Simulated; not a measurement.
How long does PBE0 take for C8H20N4O2Ti?

C8H20N4O2Ti has 35 atoms, and is taken here as neutral and with spin multiplicity 3, which need not be its ground state. A run at the PBE0-D4/def2-TZVP level (599 basis functions) took 8.5 s, on one NVIDIA H100 GPU and 2 threads of an AMD EPYC 7R13 (Zen 3). Every run below took under ten seconds.

Neighbour distances include: Ti–O 1.80 to 1.81 Å, Ti–N 2.07 to 2.30 Å, Ti–C 2.54 to 2.59 Å, C–O 1.39 to 1.40 Å. Single points, run with an electronic-structure code. Settings: def2-TZVP (599 functions); unrestricted; no search from other starts; density fitting. Each run used one NVIDIA H100 GPU and 2 threads of an AMD EPYC 7R13 (Zen 3).

Method     Energy (hartree)  Wall time  Notes
PBE-D4     −1535.10774       6.0 s      started from an earlier run
r²SCAN-D4  −1535.72931       9.5 s      started from an earlier run
PBE0-D4    −1535.13752       8.5 s

No ratio to PBE-D4 is drawn for r²SCAN-D4 or PBE0-D4, because of different settings or a start from an earlier run.

The PBE0-D4 run was launched with:
    dft run in.yaml --threads 2 --pin off --events-out ev --progress --plain --max-ram 31744MiB --backend cuda --devices 0, --max-vram 18GiB

Times are wall-clock times, each measured once on a host shared with other jobs, which makes it rough. Other jobs may have used the GPU too. The times of the program are those of a development build of December 2026. The results hold for the settings shown, and need not be converged.
